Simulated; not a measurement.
Timings for GaAlAs2: PBE, PBE0 and more

GaAlAs2 has 4 atoms, and is taken here with a charge of −1 and with spin multiplicity 2. A run at the PBE0-D4/def2-TZVPD level (205 basis functions) took 11 s, on 4 threads of an Arm Neoverse V2. Every run below took under a minute.

Neighbour distances: As–As 2.29 Å, Ga–As 2.66 Å, Al–As 2.62 Å. Single points, run with an electronic-structure code. Settings: def2-TZVPD (205 functions); unrestricted; no search from other starts. Each run used 4 threads of an Arm Neoverse V2.

Method     Energy (hartree)  Wall time  Notes
PBE-D4     −6638.08239       6.0 s      started from an earlier run
r²SCAN-D4  −6639.10562       15 s       started from an earlier run
PBE0-D4    −6638.26007       11 s

No ratio to PBE-D4 is drawn for r²SCAN-D4 or PBE0-D4, because of different settings or a start from an earlier run. The highest filled level lies above zero in at least one run, where the extra charge is then held only by the finite basis.

The PBE0-D4 run was launched with:
    dft run in.yaml --threads 4 --pin off --events-out ev --progress --plain --max-ram 4787MiB

Times are wall-clock times, each measured once on a host shared with other jobs, which makes it rough. The program was a development build of December 2026, and later builds may differ in speed. Results belong to these settings; their convergence is not shown here.
